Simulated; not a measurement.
# What HF and r²SCAN cost for C5H8SSi

C5H8SSi (SMILES C=C1C=C(S[SiH3])C1) has 15 atoms, and is taken here as neutral and with spin multiplicity 1. A run at the r²SCAN-D4/def2-SVP level (146 basis functions) finished in 1.6 s, on 4 threads of an Arm Neoverse V2. Every run below took under ten seconds.

Neighbour distances include: Si–S 2.16 Å, C–S 1.73 Å, C–C 1.32 to 1.53 Å, Si–H 1.45 to 1.46 Å. Single points, run with an electronic-structure code. Each one ran with 4 threads of an Arm Neoverse V2.

| Method | Basis | Energy (hartree) | Wall time | Notes |
| --- | --- | --- | --- | --- |
| r²SCAN-D4 | def2-SVP (146 functions) | −882.44108 | 1.6 s | no search from other starts |
| HF | STO-3G (51 functions) | −870.38947 | 0.18 s |  |

No ratio is drawn from the two times, since the runs differ in settings.

The r²SCAN-D4/def2-SVP run was launched with `dft run input.yaml --threads 4 --pin off --max-ram 7830MiB --events-out events.jsonl --progress --plain --runs-dir runs`.

Times are wall-clock times, each measured once on a host shared with other jobs, which makes it rough. The program was a development build of December 2026, and later builds may differ in speed. Unless noted, its times include a search for a lower state from other starts. Results belong to these settings; their convergence is not shown here.
